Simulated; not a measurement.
# The cost of calculations on C34H30S6Si2

C34H30S6Si2 (SMILES C[Si](C)(C)C#Cc1ccc(-c2ccc(-c3ccc(-c4ccc(-c5ccc(-c6ccc(C#C[Si](C)(C)C)s6)s5)s4)s3)s2)s1) has 72 atoms, and is taken here as neutral and with spin multiplicity 3, which need not be its ground state. A run at the PBE0-D4/def2-SVP level (770 basis functions) finished in 19 s, on one NVIDIA H100 GPU and 4 threads of an AMD EPYC 7R13 (Zen 3). Every run below took under a minute.

Neighbour distances: C–S 1.75 to 1.76 Å, Si–C 1.85 to 1.89 Å, C–C 1.24 to 1.44 Å, C–H 1.10 to 1.11 Å. Single points, computed with an electronic-structure code. Settings: def2-SVP (770 functions); unrestricted; no search from other starts; density fitting. Each run used one NVIDIA H100 GPU and 4 threads of an AMD EPYC 7R13 (Zen 3).

| Method | Energy (hartree) | Wall time | Notes |
| --- | --- | --- | --- |
| PBE-D4 | −4277.00495 | 10 s | started from an earlier run |
| PBE0-D4 | −4277.34185 | 19 s |  |

No ratio is drawn from the two times, since the runs differ in settings.

The PBE0-D4 run was launched with `dft run in.yaml --threads 4 --pin off --events-out ev --progress --plain --max-ram 46080MiB --backend cuda --devices 0, --max-vram 37GiB`.

Each time is the wall time of a single run on a shared host, where other jobs can slow it. Other jobs may have used the GPU too. The program was a development build of December 2026, and later builds may differ in speed. The results hold for the settings shown, and need not be converged.
